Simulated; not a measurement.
Timings for C4H16HfN4: LDA, CCSD(T) and more

C4H16HfN4 has 25 atoms, and is taken here as neutral and with spin multiplicity 1. A run at the CCSD(T)/def2-TZVPP level (528 basis functions) took 69 s, on one NVIDIA H100 GPU and 4 threads of an AMD EPYC 7R13 (Zen 3). Every run below took under five minutes.

Neighbour distances include: Hf–N 2.05 Å, Hf–C 3.09 to 3.11 Å, C–N 1.45 Å, N–H 1.01 Å. Single points, run with an electronic-structure code. Settings: core potential. Each run used one NVIDIA H100 GPU and 4 threads of an AMD EPYC 7R13 (Zen 3).

Method      Basis                        Energy (hartree)  Correlation energy (hartree)  HOMO–LUMO gap (eV)  Dipole (D)  Wall time  Notes
LDA         def2-TZVPP (528 functions)   −425.92262        –                             4.13                –           2.8 s
BLYP-D4     def2-TZVPP (528 functions)   −429.21268        –                             4.21                –           3.8 s
B97M-V      def2-TZVPP (528 functions)   −429.33624        –                             4.68                –           3.7 s
r²SCAN-D4   def2-TZVPP (528 functions)   −429.16712        –                             4.81                0.38        6.0 s      also forces
HSE06-D4    def2-TZVPP (528 functions)   −428.88719        –                             5.59                –           3.0 s
PBE0-D4     def2-TZVPP (528 functions)   −428.91109        –                             6.35                –           2.8 s
r²SCAN0-D4  def2-TZVPP (528 functions)   −429.07935        –                             6.78                –           3.3 s
PBE-QIDH    def2-TZVPP (528 functions)   −428.76560        –                             –                   –           4.8 s      8 frozen orbitals
MP2         def2-QZVPP (1017 functions)  −428.40271        −2.04740                      –                   –           9.0 s      8 frozen orbitals
RPA@PBE     def2-TZVPP (528 functions)   −429.27402        −3.05005                      –                   –           6.0 s      8 frozen orbitals
CCSD(T)     def2-TZVPP (528 functions)   −428.37861        −2.04260                      –                   –           69 s       8 frozen orbitals

No ratio to LDA/def2-TZVPP is drawn for the higher levels, because of different settings or a GPU on a shared host.

The CCSD(T)/def2-TZVPP run was launched with:
    dft run in.yaml --threads 4 --pin off --events-out ev --progress --plain --max-ram 46080MiB --backend cuda --devices 0, --max-vram 37GiB

Each time is the wall time of a single run on a host shared with other jobs, which makes it rough. Other jobs may have used the GPU too. The times of the program are those of a development build of December 2026. Unless noted, its times include a search for a lower state from other starts. The results hold for the settings shown, and need not be converged.
